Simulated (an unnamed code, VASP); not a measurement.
# GaI at 2 levels of theory: results, times and hardware

The system is a crystal of composition GaI. A relaxation of cell and atoms at the r²SCAN level (2 atoms, 8×8×8 k mesh) needed 16 s in the unnamed code, on 1 thread of an Intel Xeon Platinum 8488C (Sapphire Rapids).

Starting cell: 2 atoms, space group Pm-3m, edges of 4.008 Å, angles of 90°, 32.20 Å³ per atom. Relaxation of cell and atoms, run with the unnamed code. Settings: plane waves to 500 eV with PAW; an 8×8×8 k mesh; no spin polarisation. r²SCAN took 16 s on 1 thread of an Intel Xeon Platinum 8488C (Sapphire Rapids). Result: relaxed volume 33.25 Å³/atom, gap 1.34 eV.

Starting cell: 2 atoms, space group Pm-3m, edges of 4.074 Å, angles of 90°, 33.80 Å³ per atom. Relaxation of cell and atoms, computed with VASP 6.6.1. Settings: plane waves to 500 eV with PAW (Ga_d, I); an 8×8×8 k mesh; no spin polarisation. PBE result: relaxed volume 33.50 Å³/atom, gap 1.15 eV.

A busy host probably lengthened the run of PBE.

The r²SCAN run was launched with `dft run input.yaml --threads 1 --pin off --max-ram 2560MiB --backend cpu --events-out ev --progress --plain --runs-dir out`.

Each time is the wall time of a single run on a shared host, where other jobs can slow it. The unnamed code was a development build of December 2026, and later builds may differ in speed. Gaps are read on the k mesh, which can miss the band edges. The results hold for the settings shown, and need not be converged.
